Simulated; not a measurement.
# CH4AlNOSi: results and run times by method

CH4AlNOSi (SMILES [OH][Al]1[CH]=N[SiH2]1) has 9 atoms, and is taken here as neutral and with spin multiplicity 1. A run at the CCSD(T)/def2-TZVPP level (233 basis functions) needed 93 s, on 2 threads of an Intel Xeon at 2.6 GHz. Every run below took under five minutes.

Neighbour distances include: Al–Si 2.42 Å, Al–O 1.69 Å, Si–N 1.79 Å, Al–C 2.00 Å. Single points, computed with an electronic-structure code. Each run used 2 threads of an Intel Xeon at 2.6 GHz.

| Method | Basis | Energy (hartree) | Correlation energy (hartree) | HOMO–LUMO gap (eV) | Dipole (D) | Wall time | Notes |
| --- | --- | --- | --- | --- | --- | --- | --- |
| BLYP-D4 | def2-TZVPP (233 functions) | −702.50344 | – | 2.71 | – | 2.8 s |  |
| revPBE-D4 | def2-TZVPP (233 functions) | −702.38013 | – | 2.69 | – | 2.5 s |  |
| B97M-V | def2-TZVPP (233 functions) | −702.35872 | – | 3.13 | – | 11 s |  |
| r²SCAN-D4 | def2-TZVPP (233 functions) | −702.38068 | – | 2.98 | 2.28 | 6.0 s | also forces |
| CAM-B3LYP-D4 | def2-TZVPP (233 functions) | −702.46949 | – | 7.17 | – | 4.8 s |  |
| HSE06-D4 | def2-TZVPP (233 functions) | −702.07931 | – | 4.00 | – | 4.0 s |  |
| PBE0-D4 | def2-TZVPP (233 functions) | −702.10034 | – | 4.78 | – | 3.7 s |  |
| B2PLYP | def2-TZVPP (233 functions) | −702.16464 | – | – | – | 7.0 s | 13 frozen orbitals |
| MP2 | def2-QZVPP (431 functions) | −701.33657 | −0.84040 | – | – | 27 s | 13 frozen orbitals |
| RPA@PBE | def2-TZVPP (233 functions) | −701.68600 | −1.28058 | – | – | 8.0 s | 13 frozen orbitals |
| CCSD(T) | def2-TZVPP (233 functions) | −701.32144 | −0.84908 | – | – | 93 s | 13 frozen orbitals |

At the same numerical settings on the same kind of machine, B2PLYP/def2-TZVPP took about 2.5 times as long as BLYP-D4/def2-TZVPP, RPA@PBE/def2-TZVPP about 2.9 times and CCSD(T)/def2-TZVPP about 33 times. No ratio to BLYP-D4/def2-TZVPP is drawn for r²SCAN-D4/def2-TZVPP or MP2/def2-QZVPP, since the runs differ in settings.

The CCSD(T)/def2-TZVPP run was launched with `dft run in.yaml --threads 2 --pin off --events-out ev --progress --plain --max-ram 4352MiB`.

Times are wall-clock times, each measured once on a shared host, where other jobs can slow it. The program was a development build of December 2026, and later builds may differ in speed. Unless noted, its times include a search for a lower state from other starts. The results hold for the settings shown, and need not be converged.
